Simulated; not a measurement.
# Timings for C5H7GeNO: r²SCAN, CCSD(T) and more

C5H7GeNO (SMILES N#C[CH]1C=CC[O][GeH2]1) has 15 atoms, and is taken here as neutral and with spin multiplicity 1. A run at the CCSD(T)/def2-SVP level (165 basis functions) took 86 s, on 4 threads of an Arm Neoverse V1. Every run below took under five minutes.

Neighbour distances include: Ge–O 1.78 Å, Ge–C 1.98 Å, C–O 1.41 Å, C–N 1.16 Å. Single points, computed with an electronic-structure code. Each one ran with 4 threads of an Arm Neoverse V1.
- MP2 (def2-TZVPP, 363 functions; 16 frozen orbitals): 17 s; energy −2399.66917 hartree, correlation energy −1.47201 hartree
- CCSD(T) (def2-SVP, 165 functions; 16 frozen orbitals): 86 s; energy −2398.87290 hartree, correlation energy −1.31176 hartree

No ratio is drawn from the two times, since the runs differ in settings.

Another geometry was used too. Neighbour distances include: Ge–O 1.75 Å, Ge–C 2.02 Å, C–O 1.42 Å, C–N 1.14 Å. Single point, run with an electronic-structure code. Settings: def2-SVP (165 functions); no search from other starts. r²SCAN-D4 took 3.3 s on 4 threads of an Arm Neoverse V1. Result: energy −2400.99184 hartree.

The CCSD(T)/def2-SVP run was launched with `dft run input.yaml --threads 4 --pin off --max-ram 7830MiB --events-out events.jsonl --progress --plain --runs-dir runs`.

Each time is the wall time of a single run on a host shared with other jobs, which makes it rough. The times of the program are those of a development build of December 2026. Unless noted, its times include a search for a lower state from other starts. The results hold for the settings shown, and need not be converged.
